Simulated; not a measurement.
# Timings for YGa3: PBE and r²SCAN

The system is a crystal of composition YGa3. A relaxation of cell and atoms at the r²SCAN level (8 atoms, 9×9×8 k mesh) needed 83 s, on 4 threads of an Arm Neoverse V2.

Starting cell: 8 atoms, space group P6_3/mmc, edges of 6.318, 6.318 and 4.503 Å, angles of 90°, 90° and 120°, 19.46 Å³ per atom. Relaxations of cell and atoms, run with an electronic-structure code. Settings: no spin polarisation.
- PBE (plane waves to 420 eV with PAW; 6×6×8 mesh): 2.1 min on 1 thread of an Arm Neoverse V1; relaxed volume 19.60 Å³/atom, no gap
- r²SCAN (plane waves to 500 eV with PAW; 9×9×8 mesh): 83 s on 4 threads of an Arm Neoverse V2; relaxed volume 19.18 Å³/atom, no gap

No cost ratio is given, since the runs differ in hardware and settings.

The r²SCAN run was launched with `dft run input.yaml --threads 4 --pin off --max-ram 8192MiB --backend cpu --events-out ev --progress --plain --runs-dir out`.

Each time is the wall time of a single run on a shared host, where other jobs can slow it. The program was a development build of December 2026, and later builds may differ in speed. Results belong to these settings; their convergence is not shown here.
